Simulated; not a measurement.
Timings for Ti36O73: PBE, HSE06 and more

The system is a supercell of composition Ti36O73. A run at the HSE06 level (109 atoms, 1×1×1 k mesh) took 24 s, on one NVIDIA H100 GPU and 4 threads of an AMD EPYC 7R13 (Zen 3). Every run below took under a minute.

Cell: 109 atoms, edges of 11.396, 11.396 and 11.091 Å, angles of 110°, 110° and 90°, 11.56 Å³ per atom. Single points with forces, computed with an electronic-structure code. Settings: no spin polarisation. Each run used one NVIDIA H100 GPU and 4 threads of an AMD EPYC 7R13 (Zen 3).

Method  Basis                         k mesh         Gap (eV)  Largest force (eV/Å)  Wall time
PBE     PAW (an earlier set), 420 eV  1×1×1 shifted  2.49      0.092                 4.6 s
r²SCAN  PAW (an earlier set), 500 eV  1×1×1          2.64      0.277                 2.5 s
HSE06   PAW (an earlier set), 420 eV  1×1×1          3.77      0.855                 24 s

No ratio to PBE is drawn for r²SCAN or HSE06, since the runs differ in settings.

Times are wall-clock times, each measured once on a host shared with other jobs, which makes it rough. Other jobs may have used the GPU too. The times of the program are those of a development build of December 2026. Gaps lie between the cell's highest filled and lowest empty level on the k mesh. The results hold for the settings shown, and need not be converged.
